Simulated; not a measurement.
What HF and r²SCAN cost for SiPNH2O

SiPNH2O (SMILES NP=[Si]=O) has 6 atoms, and is taken here as neutral and with spin multiplicity 1. A run at the r²SCAN-D4/def2-SVP level (74 basis functions) took 4.2 s, on 1 thread of an AMD EPYC (Zen 3). Every run below took under ten seconds.

Neighbour distances: Si–P 2.12 Å, P–N 1.75 Å, Si–O 1.51 Å, N–H 1.01 Å. Single points, run with an electronic-structure code. Each run used 1 thread of an AMD EPYC (Zen 3).

Method     Basis                    Energy (hartree)  Wall time  Notes
r²SCAN-D4  def2-SVP (74 functions)  −761.56919        4.2 s      no search from other starts
HF         STO-3G (30 functions)    −751.12543        0.53 s

No ratio is drawn from the two times, since the runs differ in settings.

The r²SCAN-D4/def2-SVP run was launched with:
    dft run input.yaml --threads 1 --pin off --max-ram 2610MiB --events-out events.jsonl --progress --plain --runs-dir runs

Times are wall-clock times, each measured once on a host shared with other jobs, which makes it rough. The program was a development build of December 2026, and later builds may differ in speed. Unless noted, its times include a search for a lower state from other starts. Results belong to these settings; their convergence is not shown here.
